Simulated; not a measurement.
# How long does HSE06 take for Ba8Zr8SbO23?

The system is a supercell of composition Ba8Zr8SbO23. A run at the HSE06 level (40 atoms, 1×1×1 k mesh) finished in 28 s, on one NVIDIA H100 GPU and 2 threads of an AMD EPYC 7R13 (Zen 3).

Cell: 40 atoms, edges of 8.362 Å, angles of 90°, 14.62 Å³ per atom. Single points with forces, populations and analysis of states, run with an electronic-structure code. Settings: plane waves to 420 eV with PAW; spin-polarised.

| Method | k mesh | Gap (eV) | Largest force (eV/Å) | Net moment (μB) | Wall time | Hardware | Notes |
| --- | --- | --- | --- | --- | --- | --- | --- |
| PBE | 1×1×1 shifted | 0.59 | 0.110 | 1.00 | 58 s | 2 threads, AMD EPYC 7R13 (Zen 3) | symmetry off |
| PBEsol | 1×1×1 | 0.33 | 0.807 | 1.00 | 23 s | 2 threads, AMD EPYC 7R13 (Zen 3) | also stress |
| HSE06 | 1×1×1 | 1.29 | 1.185 | 1.00 | 28 s | 1 × NVIDIA H100 + 2 threads, AMD EPYC 7R13 (Zen 3) |  |

No ratio to PBE is drawn for HSE06, since the runs differ in hardware and settings. From PBEsol to HSE06 the gap goes from 0.33 to 1.29 eV.

The HSE06 run was launched with `dft run in.yaml --threads 2 --pin off --max-ram 20900MiB --runs-dir r --events-out ev --progress --plain --backend cuda --devices 0, --max-vram 18GiB`.

Each time is the wall time of a single run on a shared host, where other jobs can slow it. Other jobs may have used the GPU too. The times of the program are those of a development build of December 2026. With spin, its times can include a search for a lower state. Gaps lie between the cell's highest filled and lowest empty level on the k mesh. The 1×1×1 mesh is coarse, and a denser one would cost more. The results hold for the settings shown, and need not be converged.
